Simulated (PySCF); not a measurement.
# How long does PBE0 take for B11H11S?

B11H11S has 23 atoms, and is taken here with a charge of −2 and with spin multiplicity 1. An NMR calculation at the PBE0/pcSseg-1 level (266 basis functions) finished in 76 s in PySCF, on 1 thread of an Intel Xeon 6975P-C (Granite Rapids). Every run below took under five minutes.

Neighbour distances: B–S 1.90 Å, B–B 1.67 to 2.00 Å, S–H 1.35 Å, B–H 1.22 Å. NMR calculations, run with PySCF 2.14.0 (with in-house routines). Settings: pcSseg-1 (266 functions); density fitting. Each one ran with 1 thread of an Intel Xeon 6975P-C (Granite Rapids).

| Method | Mean H shielding (ppm) | HOMO–LUMO gap (eV) | Wall time | Notes |
| --- | --- | --- | --- | --- |
| KT2 | 29.71 | 3.75 | 91 s |  |
| PBE0 | 29.86 | 5.54 | 76 s | also field gradients and fields on a grid |

No ratio is drawn from the two times, since the runs differ in settings.

Each time is the wall time of a single run on a shared host, where other jobs can slow it. The results hold for the settings shown, and need not be converged.
